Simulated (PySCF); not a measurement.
# C9H17NO2 at 3 levels of theory: results, times and hardware

C9H17NO2 (SMILES C=CCC(C)(C)C(=O)NOCC) has 29 atoms, and is taken here as neutral and with spin multiplicity 1. An NMR calculation at the B3LYP/pcSseg-1 level (289 basis functions) took 3.9 min in PySCF, on 1 thread of an Intel Xeon Platinum 8259CL (Cascade Lake). Every run below took under ten minutes.

Neighbour distances include: N–O 1.40 Å, C–O 1.21 to 1.43 Å, C–N 1.36 Å, C–C 1.32 to 1.55 Å. NMR calculations, run with PySCF 2.14.0 (with in-house routines). Settings: pcSseg-1 (289 functions); density fitting. Each one ran with 1 thread of an Intel Xeon Platinum 8259CL (Cascade Lake).
- PBE: 7.3 min; mean C shielding 105.4 ppm, mean H shielding 28.60 ppm, HOMO–LUMO gap 4.12 eV
- B3LYP: 3.9 min; mean C shielding 104.0 ppm, mean H shielding 28.84 ppm, HOMO–LUMO gap 6.24 eV
- PBE0: 4.4 min; mean C shielding 110.1 ppm, mean H shielding 28.72 ppm, HOMO–LUMO gap 6.70 eV

No ratio to PBE is drawn for B3LYP or PBE0, because of possibly different loads on the hosts. A busy host probably lengthened the runs of PBE, B3LYP and PBE0.

Times are wall-clock times, each measured once on a host shared with other jobs, which makes it rough. Results belong to these settings; their convergence is not shown here.
